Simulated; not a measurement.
# What PBE and PBE0 cost for Mg8O8

Mg8O8 has 16 atoms, and is taken here with a charge of +1 and with spin multiplicity 2. A run at the PBE0-D4/def2-SVP level (256 basis functions) needed 32 s, on 4 threads of an Arm Neoverse V2, building on an earlier run. Every run below took under five minutes.

Neighbour distances: Mg–Mg 2.78 to 2.92 Å, Mg–O 1.93 to 2.10 Å. Single points, computed with an electronic-structure code. Settings: def2-SVP (256 functions); unrestricted; no search from other starts; started from an earlier run. Hardware for each run: 4 threads of an Arm Neoverse V2.
- PBE-D4: 23 s; energy −2200.49883 hartree
- PBE0-D4: 32 s; energy −2200.59817 hartree

No ratio is drawn from the two times, because of a start from an earlier run.

Neighbour distances at the start: Mg–Mg 2.63 to 2.92 Å, Mg–O 1.93 to 2.12 Å. Geometry optimisation, computed with an electronic-structure code. Settings: def2-SVP (256 functions); unrestricted; no search from other starts. r²SCAN-D4 took 2.7 min on 4 threads of an Arm Neoverse V2. Result: energy −2201.63628 hartree.

The PBE0-D4 run was launched with `dft run in.yaml --threads 4 --pin off --events-out ev --progress --plain --max-ram 6963MiB`.

Each time is the wall time of a single run on a shared host, where other jobs can slow it. The program was a development build of December 2026, and later builds may differ in speed. The results hold for the settings shown, and need not be converged.
